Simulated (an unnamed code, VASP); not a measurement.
# NaI: results and run times by method

The system is a periodic cell of composition NaI. A relaxation of cell and atoms at the r²SCAN+rVV10 level (2 atoms, 6×6×6 k mesh) needed 6.5 min in VASP, with 1 MPI rank on an Intel Xeon 6975P-C (Granite Rapids).

Starting cell: 2 atoms, edges of 5.007 Å, angles of 59.5°, 43.90 Å³ per atom. Relaxation of cell and atoms, run with VASP 6.6.1. Settings: plane waves to 600 eV with PAW (I, Na_pv); a 6×6×6 k mesh; no spin polarisation. r²SCAN+rVV10 took 6.5 min with 1 MPI rank on an Intel Xeon 6975P-C (Granite Rapids). Result: relaxed volume 43.22 Å³/atom, gap 4.35 eV.

The time of r²SCAN+rVV10 includes a first step with PBE, which took 12 s.

Starting cell: 8 atoms, space group P1, edges of 10.095, 4.987 and 10.091 Å, angles of 60.1°, 59.5° and 59.9°, 44.71 Å³ per atom. Relaxation of cell and atoms, run with the unnamed code. Further output: fields on a grid. Settings: plane waves to 420 eV with PAW; a 2×4×2 k mesh; no spin polarisation; PBEsol. Result: relaxed volume 44.07 Å³/atom, gap 3.74 eV.

Each step of the r²SCAN+rVV10 run was launched with `mpirun -np 1 vasp_std > vasp.out`.

Times are wall-clock times, each measured once on a shared host, where other jobs can slow it. Gaps are read on the k mesh, which can miss the band edges. The results hold for the settings shown, and need not be converged.
